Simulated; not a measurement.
# What PBE and PBE0 cost for CH8SiSn

CH8SiSn has 11 atoms, and is taken here with a charge of −1 and with spin multiplicity 2. A run at the PBE0-D4/def2-TZVPD level (208 basis functions) finished in 42 s, on 4 threads of an Intel Xeon at 2.5 GHz, building on an earlier run.

Neighbour distances include: Sn–Si 2.57 Å, Sn–C 2.16 Å, Sn–H 1.72 Å, Si–H 1.49 to 1.50 Å. Single points, run with an electronic-structure code. Settings: def2-TZVPD (208 functions); unrestricted; no search from other starts; core potential; started from an earlier run. Hardware for each run: 4 threads of an Intel Xeon at 2.5 GHz.
- PBE-D4: 23 s; energy −546.47134 hartree
- r²SCAN-D4: 42 s; energy −546.70948 hartree
- PBE0-D4: 42 s; energy −546.51863 hartree

No ratio to PBE-D4 is drawn for r²SCAN-D4 or PBE0-D4, because of a start from an earlier run. The highest filled level lies above zero in at least one run, where the extra charge is then held only by the finite basis.

The PBE0-D4 run was launched with `dft run in.yaml --threads 4 --pin off --events-out ev --progress --plain --max-ram 3916MiB`.

Times are wall-clock times, each measured once on a shared host, where other jobs can slow it. The times of the program are those of a development build of December 2026. The results hold for the settings shown, and need not be converged.
